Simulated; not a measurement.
# LiSi11O24: results and run times by method

The system is a supercell of composition LiSi11O24 with a charge of −2 per cell. A run at the HSE06 level (36 atoms, 1×1×1 shifted k mesh) took 40 s, on one NVIDIA H100 GPU and 4 threads of an AMD EPYC 7R13 (Zen 3). Every run below took under a minute.

Cell: 36 atoms, edges of 9.902, 9.902 and 5.443 Å, angles of 90°, 90° and 120°, 12.84 Å³ per atom. Single points with forces, populations and analysis of states, computed with an electronic-structure code. Settings: a 1×1×1 shifted k mesh; spin-polarised; symmetry off.

| Method | Basis | Gap (eV) | Largest force (eV/Å) | Net moment (μB) | Wall time | Hardware |
| --- | --- | --- | --- | --- | --- | --- |
| r²SCAN | PAW, 500 eV | 0.69 | 0.486 | 1.00 | 34 s | 4 threads, AMD EPYC 7R13 (Zen 3) |
| HSE06 | PAW, 420 eV | 1.94 | 0.735 | 1.00 | 40 s | 1 × NVIDIA H100 + 4 threads, AMD EPYC 7R13 (Zen 3) |

No cost ratio is given, since the runs differ in hardware and settings. At one k point in this cell, the results of HSE06 may be off.

The HSE06 run was launched with `dft run in.yaml --threads 4 --pin off --max-ram 61750MiB --runs-dir r --events-out ev --progress --plain --backend cuda --devices 0, --max-vram 37GiB`.

Times are wall-clock times, each measured once on a host shared with other jobs, which makes it rough. Other jobs may have used the GPU too. The program was a development build of December 2026, and later builds may differ in speed. With spin, its times can include a search for a lower state. Gaps lie between the cell's highest filled and lowest empty level on the k mesh. The 1×1×1 mesh is coarse, and a denser one would cost more. Results belong to these settings; their convergence is not shown here.
